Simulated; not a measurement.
# TbCuSb2: results and run times by method

The system is a crystal of composition TbCuSb2. A run at the r²SCAN level (8 atoms, 5×5×2 k mesh) took 1.7 min, on 2 threads of an Intel Xeon at 2.5 GHz (Skylake/Cascade Lake).

Cell: 8 atoms, space group P4/nmm, edges of 4.305, 4.305 and 10.001 Å, angles of 90°, 23.17 Å³ per atom. Single point with forces, stress, bands on a path, DOS, Bader charges, populations and fields on a grid, run with an electronic-structure code. Settings: plane waves to 420 eV with PAW; a 6×6×3 k mesh; spin-polarised; symmetry off; started from an earlier run. PBE took 11 min on 1 thread of an Intel Xeon 6975P-C (Granite Rapids). Result: no gap, pressure −0.1 GPa, net moment 11.58 μB.

Another cell: 8 atoms, space group P4/nmm, edges of 4.253, 4.253 and 9.879 Å, angles of 90°, 22.33 Å³ per atom. Single point with forces and stress, computed with an electronic-structure code. Settings: plane waves to 500 eV with PAW; a 5×5×2 k mesh; spin-polarised; total moment held. r²SCAN took 1.7 min on 2 threads of an Intel Xeon at 2.5 GHz (Skylake/Cascade Lake). Result: no gap, pressure 1.5 GPa, net moment 12.66 μB.

The r²SCAN run was launched with `dft run input.yaml --threads 2 --pin off --max-ram 5120MiB --backend cpu --events-out ev --progress --plain --runs-dir out`.

Each time is the wall time of a single run on a shared host, where other jobs can slow it. The times of the program are those of a development build of December 2026. Some runs may not have reached the lowest state. The results hold for the settings shown, and need not be converged.
